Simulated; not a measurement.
# The cost of calculations on Pd2Au4

Pd2Au4 has 6 atoms, and is taken here as neutral and with spin multiplicity 1. A run at the RPA@PBE/def2-TZVP level (240 basis functions) finished in 12 s, on 4 threads of an Intel Xeon 6975P-C (Granite Rapids), building on an earlier run.

Neighbour distances: Au–Au 2.71 to 2.74 Å, Pd–Au 2.65 to 2.81 Å, Pd–Pd 2.65 Å. Single points, computed with an electronic-structure code. Settings: def2-TZVP (240 functions); no search from other starts; core potential; started from an earlier run. Each run used 4 threads of an Intel Xeon 6975P-C (Granite Rapids).

| Method | Energy (hartree) | Correlation energy (hartree) | HOMO–LUMO gap (eV) | Dipole (D) | Wall time | Notes |
| --- | --- | --- | --- | --- | --- | --- |
| PBE-D4 | −799.15281 | – | 0.43 | 1.04 | 3.3 s | also forces |
| revPBE-D4 | −799.41598 | – | 0.45 | – | 2.6 s |  |
| r²SCAN-D4 | −799.24315 | – | 0.59 | – | 6.0 s |  |
| BHLYP-D4 | −798.11310 | – | 3.56 | – | 7.0 s |  |
| PBE0-D4 | −798.86550 | – | 2.13 | – | 6.0 s |  |
| ωB97X-V | −798.64234 | – | 5.64 | – | 19 s |  |
| MP2 | −796.08071 | −2.78191 | – | – | 18 s | no frozen orbitals |
| RPA@PBE | −796.66784 | −3.54415 | – | – | 12 s | no frozen orbitals |

No ratio to PBE-D4 is drawn for the higher levels, since the runs differ in settings.

The RPA@PBE run was launched with `dft run in.yaml --threads 4 --pin off --events-out ev --progress --plain --max-ram 4787MiB`.

Times are wall-clock times, each measured once on a host shared with other jobs, which makes it rough. The program was a development build of December 2026, and later builds may differ in speed. Results belong to these settings; their convergence is not shown here.
